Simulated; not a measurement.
# Timings for W32HSe63: PBE, HSE06 and more

The system is a supercell of composition W32HSe63. A run at the HSE06 level (96 atoms, 1×1×1 shifted k mesh) took 4.1 min, on one NVIDIA H100 GPU and 4 threads of an AMD EPYC 7R13 (Zen 3), building on an earlier run.

Cell: 96 atoms, edges of 13.000, 13.000 and 12.826 Å, angles of 90°, 90° and 120°, 19.55 Å³ per atom. Single points with forces, run with an electronic-structure code. Settings: spin-polarised; total moment held. Hardware for each run: one NVIDIA H100 GPU and 4 threads of an AMD EPYC 7R13 (Zen 3).

| Method | Basis | k mesh | Gap (eV) | Largest force (eV/Å) | Net moment (μB) | Wall time | Notes |
| --- | --- | --- | --- | --- | --- | --- | --- |
| PBE | PAW (an earlier set), 420 eV | 2×2×2 shifted | 0.29 | 0.055 | 1.00 | 82 s | started from an earlier run; also populations, field gradients and analysis of states |
| r²SCAN | PAW (an earlier set), 500 eV | 1×1×1 shifted | 0.51 | 0.394 | 1.00 | 10 s |  |
| HSE06 | PAW (an earlier set), 420 eV | 1×1×1 shifted | – | 0.578 | – | 4.1 min | started from an earlier run; also populations, field gradients and analysis of states |

No ratio to PBE is drawn for r²SCAN or HSE06, since the runs differ in settings. At one k point in this cell, the results of HSE06 may be off.

Each time is the wall time of a single run on a shared host, where other jobs can slow it. Other jobs may have used the GPU too. The times of the program are those of a development build of December 2026. With spin, its times can include a search for a lower state. Gaps lie between the cell's highest filled and lowest empty level on the k mesh. The results hold for the settings shown, and need not be converged.
